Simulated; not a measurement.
# The cost of calculations on C2H3F3O

C2H3F3O (SMILES COC(F)(F)F) has 9 atoms, and is taken here as neutral and with spin multiplicity 3, which need not be its ground state. A run at the PBE0/def2-SVPD level (156 basis functions) finished in 38 s, on 2 threads of an Intel Xeon at 2.5 GHz (Skylake/Cascade Lake).

Neighbour distances: C–F 1.34 to 1.36 Å, C–O 1.35 to 1.43 Å, C–H 1.10 to 1.11 Å. Single point, computed with an electronic-structure code. Settings: def2-SVPD (156 functions); unrestricted. PBE0 took 38 s on 2 threads of an Intel Xeon at 2.5 GHz (Skylake/Cascade Lake). Result: energy −451.68688 hartree.

Another geometry was used too. Neighbour distances: C–F 1.33 to 1.35 Å, C–O 1.32 to 1.43 Å, C–H 1.09 Å. Single point, run with an electronic-structure code. Settings: def2-SVP (99 functions); unrestricted; no search from other starts. r²SCAN-D4 took 6.0 s on 2 threads of an Intel Xeon at 2.5 GHz (Skylake/Cascade Lake). Result: energy −451.87771 hartree.

The PBE0/def2-SVPD run was launched with `dft run input.yaml --threads 2 --pin off --max-ram 4350MiB --events-out events.jsonl --progress --plain --runs-dir runs`.

Times are wall-clock times, each measured once on a host shared with other jobs, which makes it rough. The times of the program are those of a development build of December 2026. Unless noted, its times include a search for a lower state from other starts. Results belong to these settings; their convergence is not shown here.
